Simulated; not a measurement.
# What r²SCAN and CCSD(T) cost for C5H4O

C5H4O (SMILES C=C1C=CC1=O) has 10 atoms, and is taken here as neutral and with spin multiplicity 1. A run at the CCSD(T)/def2-SVP level (104 basis functions) finished in 8.1 s, on 2 threads of an Arm Neoverse V2. Every run below took under ten seconds.

Neighbour distances: C–O 1.20 Å, C–C 1.34 to 1.54 Å, C–H 1.09 Å. Single points, run with an electronic-structure code. Each run used 2 threads of an Arm Neoverse V2.

| Method | Basis | Energy (hartree) | Correlation energy (hartree) | Wall time | Notes |
| --- | --- | --- | --- | --- | --- |
| MP2 | def2-TZVPP (242 functions) | −267.54861 | −0.99797 | 5.1 s | 6 frozen orbitals |
| CCSD(T) | def2-SVP (104 functions) | −267.13363 | −0.88867 | 8.1 s | 6 frozen orbitals |

No cost ratio is given, since the runs differ in settings.

Another geometry was used too. Neighbour distances: C–O 1.19 Å, C–C 1.32 to 1.52 Å, C–H 1.07 to 1.08 Å. Single point, run with an electronic-structure code. Settings: def2-SVP (104 functions); no search from other starts. r²SCAN-D4 took 1.5 s on 2 threads of an Arm Neoverse V2. Result: energy −267.72378 hartree.

The CCSD(T)/def2-SVP run was launched with `dft run input.yaml --threads 2 --pin off --max-ram 4350MiB --events-out events.jsonl --progress --plain --runs-dir runs`.

Times are wall-clock times, each measured once on a shared host, where other jobs can slow it. The program was a development build of December 2026, and later builds may differ in speed. Unless noted, its times include a search for a lower state from other starts. Results belong to these settings; their convergence is not shown here.
